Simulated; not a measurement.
The cost of calculations on C24H14S2

C24H14S2 (SMILES SC#Cc1ccc(C#Cc2ccc(C#Cc3ccc(S)cc3)cc2)cc1) has 40 atoms, and is taken here as neutral and with spin multiplicity 1. A run at the PBE0-D4/def2-TZVP level (902 basis functions) needed 14 s, on one NVIDIA H100 GPU and 2 threads of an AMD EPYC 7R13 (Zen 3), building on an earlier run.

Neighbour distances: C–S 1.68 to 1.77 Å, C–C 1.23 to 1.42 Å, S–H 1.35 to 1.36 Å, C–H 1.09 Å. Single points, computed with an electronic-structure code. Settings: def2-TZVP (902 functions); no search from other starts; density fitting; started from an earlier run. Each run used one NVIDIA H100 GPU and 2 threads of an AMD EPYC 7R13 (Zen 3).

Method     Energy (hartree)  HOMO–LUMO gap (eV)  Dipole (D)  Wall time  Notes
PBE-D4     −1718.09822       2.11                –           8.6 s
r²SCAN-D4  −1718.98854       2.29                0.11        11 s       also forces
PBE0-D4    −1718.21047       3.51                –           14 s

No ratio to PBE-D4 is drawn for r²SCAN-D4 or PBE0-D4, because of different settings or a start from an earlier run. A busy host probably lengthened the run of PBE0-D4.

The PBE0-D4 run was launched with:
    dft run in.yaml --threads 2 --pin off --events-out ev --progress --plain --max-ram 32768MiB --backend cuda --devices 0, --max-vram 18GiB

Times are wall-clock times, each measured once on a shared host, where other jobs can slow it. Other jobs may have used the GPU too. The program was a development build of December 2026, and later builds may differ in speed. Results belong to these settings; their convergence is not shown here.
